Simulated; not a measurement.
# The cost of calculations on C3H7Al

C3H7Al (SMILES C=[CH][AlH][CH3]) has 11 atoms, and is taken here as neutral and with spin multiplicity 3, which need not be its ground state. A run at the CCSD(T)/cc-pVDZ level (95 basis functions) took 95 s, on 1 thread of an Arm Neoverse V2. Every run below took under five minutes.

Neighbour distances: Al–C 1.95 Å, C–C 1.34 Å, Al–H 1.59 Å, C–H 1.09 to 1.10 Å. Single points, computed with an electronic-structure code. Settings: cc-pVDZ (95 functions); unrestricted. Each one ran with 1 thread of an Arm Neoverse V2.

| Method | Energy (hartree) | Correlation energy (hartree) | Wall time | Notes |
| --- | --- | --- | --- | --- |
| PBE | −360.46221 | – | 53 s |  |
| SVWN5 | −358.57160 | – | 14 s |  |
| r²SCAN | −360.68244 | – | 37 s |  |
| HF | −359.45989 | – | 5.4 s |  |
| B3LYP | −360.80501 | – | 19 s |  |
| PBE0 | −360.51779 | – | 19 s |  |
| ωB97M-V | −360.68077 | – | 2.4 min |  |
| B2PLYP | −360.51069 | – | 26 s | 8 frozen orbitals |
| MP2 | −359.89555 | −0.43566 | 8.7 s | 8 frozen orbitals |
| RPA@PBE | −360.22131 | −0.79332 | 85 s | 8 frozen orbitals |
| CCSD(T) | −359.96996 | −0.51007 | 95 s | 8 frozen orbitals |

No ratio to PBE is drawn for the higher levels, because of different settings or searches for a lower state. MP2 gives 85 % of the correlation energy of CCSD(T).

The CCSD(T) run was launched with `dft run job.yaml --threads 1 --pin off --max-ram 2610MiB --events-out events.jsonl --progress --plain --runs-dir runs`.

Times are wall-clock times, each measured once on a host shared with other jobs, which makes it rough. The times of the program are those of a development build of December 2026. Unless noted, its times include a search for a lower state from other starts. The results hold for the settings shown, and need not be converged.
